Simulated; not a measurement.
CH2BO2 at 2 levels of theory: results, times and hardware

CH2BO2 (SMILES O1[BH-]2OC12) has 6 atoms, and is taken here with a charge of −1 and with spin multiplicity 1. A run at the r²SCAN-D4/def2-SVPD level (102 basis functions) finished in 3.6 s, on 1 thread of an Intel Xeon at 2.5 GHz (Skylake/Cascade Lake). Every run below took under ten seconds.

Neighbour distances include: C–O 1.51 Å, B–O 1.36 Å, B–C 1.92 Å, C–H 1.13 Å. Single points, run with an electronic-structure code. Each one ran with 1 thread of an Intel Xeon at 2.5 GHz (Skylake/Cascade Lake).

Method     Basis                      Energy (hartree)  Wall time  Notes
r²SCAN-D4  def2-SVPD (102 functions)  −214.34873        3.6 s      no search from other starts
HF         STO-3G (22 functions)      −210.48427        0.28 s

No ratio is drawn from the two times, since the runs differ in settings.

The r²SCAN-D4/def2-SVPD run was launched with:
    dft run input.yaml --threads 1 --pin off --max-ram 2610MiB --events-out events.jsonl --progress --plain --runs-dir runs

Times are wall-clock times, each measured once on a shared host, where other jobs can slow it. The times of the program are those of a development build of December 2026. Unless noted, its times include a search for a lower state from other starts. The results hold for the settings shown, and need not be converged.
